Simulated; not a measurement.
# Ni16Si15 at 3 levels of theory: results, times and hardware

The system is a supercell of composition Ni16Si15. A run at the r²SCAN level (31 atoms, 3×2×3 k mesh) finished in 5.9 s, on one NVIDIA H100 GPU and 2 threads of an AMD EPYC 7R13 (Zen 3). Every run below took under ten seconds.

Cell: 31 atoms, edges of 8.324 Å, angles of 103.8°, 131.8° and 95.5°, 12.61 Å³ per atom. Single points with forces, computed with an electronic-structure code. Settings: a 3×2×3 k mesh; no spin polarisation. Hardware for each run: one NVIDIA H100 GPU and 2 threads of an AMD EPYC 7R13 (Zen 3).
- LDA (plane waves to 420 eV with PAW (an earlier set)): 6.7 s; no gap, largest force 0.254 eV/Å
- PBEsol (plane waves to 420 eV with PAW (an earlier set)): 4.8 s; no gap, largest force 0.099 eV/Å
- r²SCAN (plane waves to 500 eV with PAW (an earlier set)): 5.9 s; no gap, largest force 0.225 eV/Å

No ratio to LDA is drawn for r²SCAN, since the runs differ in settings.

Times are wall-clock times, each measured once on a shared host, where other jobs can slow it. Other jobs may have used the GPU too. The times of the program are those of a development build of December 2026. The results hold for the settings shown, and need not be converged.
